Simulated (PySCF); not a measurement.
# Timings for C4H6F2: PBE, B3LYP and more

C4H6F2 (SMILES CCC=C(F)F) has 12 atoms, and is taken here as neutral and with spin multiplicity 1. An NMR calculation at the B3LYP/pcSseg-2 level (300 basis functions) needed 41 s in PySCF, on 1 thread of an Arm Neoverse V1.

Neighbour distances: C–F 1.31 to 1.32 Å, C–C 1.33 to 1.53 Å, C–H 1.09 to 1.10 Å. NMR calculations, run with PySCF 2.14.0 (with in-house routines). Settings: pcSseg-2 (300 functions); density fitting. Each run used 1 thread of an Arm Neoverse V1.

| Method | Mean C shielding (ppm) | Mean H shielding (ppm) | HOMO–LUMO gap (eV) | Wall time |
| --- | --- | --- | --- | --- |
| KT2 | 111.7 | 29.30 | 5.60 | 56 s |
| PBE | 105.5 | 29.29 | 5.54 | 53 s |
| B3LYP | 104.4 | 29.48 | 7.19 | 41 s |
| PBE0 | 110.5 | 29.36 | 7.68 | 45 s |
| WP04 | 96.0 | 29.73 | 6.81 | 41 s |

On like hardware and at like settings, PBE0 took about 0.85 times as long as PBE. A ratio under one can come from fewer iterations or a quieter host.

Times are wall-clock times, each measured once on a shared host, where other jobs can slow it. Results belong to these settings; their convergence is not shown here.
